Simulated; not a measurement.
LaYIn6 at 3 levels of theory: results, times and hardware

The system is a crystal of composition LaYIn6. A relaxation of cell and atoms at the r²SCAN level (8 atoms, 8×8×4 k mesh) finished in 18 s, on 8 threads of an Intel Xeon Platinum 8559C (Emerald Rapids). Every run below took under a minute.

Starting cell: 8 atoms, space group P4/mmm, edges of 4.729, 4.729 and 9.368 Å, angles of 90°, 26.19 Å³ per atom. Relaxations of cell and atoms, computed with an electronic-structure code. Settings: an 8×8×4 k mesh; no spin polarisation.

Method  Basis        Relaxed volume (Å³/atom)  Gap (eV)  Wall time  Hardware
PBE     PAW, 420 eV  26.37                     none      8.8 s      8 threads, Intel Xeon 6975P-C (Granite Rapids)
PBEsol  PAW, 420 eV  24.92                     none      12 s       8 threads, Intel Xeon 6975P-C (Granite Rapids)
r²SCAN  PAW, 500 eV  25.83                     none      18 s       8 threads, Intel Xeon Platinum 8559C (Emerald Rapids)

No ratio to PBE is drawn for r²SCAN, since the runs differ in hardware and settings.

The r²SCAN run was launched with:
    dft run input.yaml --threads 8 --pin off --max-ram 14336MiB --backend cpu --events-out ev --progress --plain --runs-dir out

Each time is the wall time of a single run on a host shared with other jobs, which makes it rough. The times of the program are those of a development build of December 2026. The results hold for the settings shown, and need not be converged.
